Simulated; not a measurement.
# CFGa at 12 levels of theory: results, times and hardware

CFGa has 3 atoms, and is taken here with a charge of +1 and with spin multiplicity 2. A run at the CCSDT(Q)/cc-pVDZ level (55 basis functions) finished in 76 s, on 1 thread of an Arm Neoverse V1.

Neighbour distances: Ga–C 1.97 Å, C–F 1.29 Å. Single points, run with an electronic-structure code.

| Method | Basis | Energy (hartree) | Correlation energy (hartree) | Wall time | Hardware | Notes |
| --- | --- | --- | --- | --- | --- | --- |
| PBE | cc-pVDZ (55 functions) | −2061.91941 | – | 4.6 s | 1 thread, Arm Neoverse V1 | unrestricted |
| B97M-V | cc-pVDZ (55 functions) | −2061.93788 | – | 21 s | 1 thread, Arm Neoverse V1 | unrestricted |
| r²SCAN | cc-pVDZ (55 functions) | −2062.26394 | – | 21 s | 1 thread, Arm Neoverse V1 | unrestricted |
| HF | cc-pVDZ (55 functions) | −2060.13913 | – | 7.0 s | 1 thread, Arm Neoverse V1 | unrestricted |
| B3LYP | cc-pVDZ (55 functions) | −2062.39538 | – | 4.2 s | 1 thread, Arm Neoverse V1 | unrestricted |
| HSE06 | cc-pVDZ (55 functions) | −2061.94162 | – | 4.6 s | 1 thread, Arm Neoverse V1 | unrestricted |
| PBE0 | cc-pVDZ (55 functions) | −2061.94721 | – | 4.3 s | 1 thread, Arm Neoverse V1 | unrestricted |
| B2PLYP | cc-pVDZ (55 functions) | −2061.81925 | – | 12 s | 1 thread, Arm Neoverse V1 | 16 frozen orbitals; unrestricted |
| RPA@PBE | cc-pVDZ (55 functions) | −2060.61741 | −0.53688 | 7.5 s | 1 thread, Arm Neoverse V1 | 16 frozen orbitals; unrestricted |
| SC-NEVPT2(5,4) | cc-pVDZ (55 functions) | −2060.45060 | – | 8.5 s | 1 thread, Arm Neoverse V1 | frozen core; restricted open-shell |
| CCSD(T) | cc-pVDZ (55 functions) | −2060.48550 | −0.36046 | 19 s | 1 thread, Arm Neoverse V1 | 16 frozen orbitals; restricted open-shell |
| CCSD(T) | def2-TZVPP (110 functions) | −2060.65517 | −0.44483 | 30 s | 1 × NVIDIA H100 + 2 threads, AMD EPYC 7R13 (Zen 3) | 16 frozen orbitals; restricted open-shell |
| CCSDT(Q) | cc-pVDZ (55 functions) | −2060.48804 | −0.36300 | 76 s | 1 thread, Arm Neoverse V1 | 16 frozen orbitals; restricted open-shell |

No ratio to PBE/cc-pVDZ is drawn for the higher levels, because of different hardware or settings or searches for a lower state. ⟨S²⟩ of the unrestricted determinant reaches 1.31, against 0.75 for a pure spin state. CCSDT(Q)/cc-pVDZ lies 2.54 millihartree below CCSD(T)/cc-pVDZ.

The CCSDT(Q)/cc-pVDZ run was launched with `dft run in.yaml --threads 1 --pin off --events-out ev --progress --plain --max-ram 2393MiB`.

Times are wall-clock times, each measured once on a host shared with other jobs, which makes it rough. Other jobs may have used the GPU too. The program was a development build of December 2026, and later builds may differ in speed. Unless noted, its times include a search for a lower state from other starts. The results hold for the settings shown, and need not be converged.
